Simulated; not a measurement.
How long does CCSD(T) take for CH3BO2?

CH3BO2 has 7 atoms, and is taken here with a charge of +1 and with spin multiplicity 2. A run at the CCSD(T)/def2-TZVPP level (166 basis functions) took 2.3 min, on 2 threads of an Arm Neoverse V1. Every run below took under five minutes.

Neighbour distances include: C–O 1.51 Å, B–O 1.33 to 1.34 Å, B–C 1.51 Å, O–H 0.96 Å. Single points, run with an electronic-structure code. Settings: unrestricted. Hardware for each run: 2 threads of an Arm Neoverse V1.

Method     Basis                       Energy (hartree)  Correlation energy (hartree)  Wall time  Notes
PBE-D4     def2-TZVPP (166 functions)  −214.71313        –                             6.0 s
r²SCAN-D4  def2-TZVPP (166 functions)  −214.84480        –                             9.0 s
B3LYP-D4   def2-TZVPP (166 functions)  −214.96071        –                             4.9 s
PBE0-D4    def2-TZVPP (166 functions)  −214.71049        –                             4.5 s
ωB97M-V    def2-TZVPP (166 functions)  −214.87701        –                             27 s
B2PLYP     def2-TZVPP (166 functions)  −214.79482        –                             8.0 s      4 frozen orbitals
MP2        def2-QZVPP (318 functions)  −214.54702        −0.74210                      35 s       4 frozen orbitals
CCSD(T)    def2-TZVPP (166 functions)  −214.53640        −0.74161                      2.3 min    4 frozen orbitals

No ratio to PBE-D4/def2-TZVPP is drawn for the higher levels, because of different settings or searches for a lower state.

The CCSD(T)/def2-TZVPP run was launched with:
    dft run in.yaml --threads 2 --pin off --events-out ev --progress --plain --max-ram 4352MiB

Times are wall-clock times, each measured once on a shared host, where other jobs can slow it. The times of the program are those of a development build of December 2026. Unless noted, its times include a search for a lower state from other starts. The results hold for the settings shown, and need not be converged.
